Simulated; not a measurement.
The cost of calculations on C2O2S

C2O2S has 5 atoms, and is taken here as neutral and with spin multiplicity 3, which need not be its ground state. A run at the r²SCAN-D4/def2-SVP level (74 basis functions) took 5.7 s, on 1 thread of an Arm Neoverse V2. Every run below took under ten seconds.

Neighbour distances: C–S 1.87 Å, C–O 1.16 to 1.21 Å, C–C 1.35 Å. Single points, run with an electronic-structure code. Settings: unrestricted. Each one ran with 1 thread of an Arm Neoverse V2.

Method     Basis                    Energy (hartree)  Wall time  Notes
r²SCAN-D4  def2-SVP (74 functions)  −624.29339        5.7 s      no search from other starts
HF         STO-3G (29 functions)    −615.54004        1.5 s

No ratio is drawn from the two times, since the runs differ in settings. ⟨S²⟩ of the unrestricted determinant reaches 2.17, against 2.00 for a pure spin state.

The r²SCAN-D4/def2-SVP run was launched with:
    dft run input.yaml --threads 1 --pin off --max-ram 2610MiB --events-out events.jsonl --progress --plain --runs-dir runs

Times are wall-clock times, each measured once on a host shared with other jobs, which makes it rough. The times of the program are those of a development build of December 2026. Unless noted, its times include a search for a lower state from other starts. The results hold for the settings shown, and need not be converged.
